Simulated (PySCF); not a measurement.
# How long does PBE0 take for C6H9F?

C6H9F (SMILES C=CC(F)C1CC1) has 16 atoms, and is taken here as neutral and with spin multiplicity 1. An NMR calculation at the PBE0/pcSseg-1 level (164 basis functions) needed 36 s in PySCF, on 1 thread of an Arm Neoverse N1.

Neighbour distances: C–F 1.39 Å, C–C 1.32 to 1.52 Å, C–H 1.08 to 1.10 Å. NMR calculations, run with PySCF 2.14.0 (with in-house routines). Settings: pcSseg-1 (164 functions); density fitting. Each one ran with 1 thread of an Arm Neoverse N1.

| Method | Mean C shielding (ppm) | Mean H shielding (ppm) | HOMO–LUMO gap (eV) | Wall time |
| --- | --- | --- | --- | --- |
| PBE | 117.5 | 28.90 | 5.57 | 51 s |
| PBE0 | 122.6 | 28.99 | 7.82 | 36 s |

At the same numerical settings on the same kind of machine, PBE0 took about 0.70 times as long as PBE. A ratio under one can come from fewer iterations or a quieter host.

Times are wall-clock times, each measured once on a shared host, where other jobs can slow it. Results belong to these settings; their convergence is not shown here.
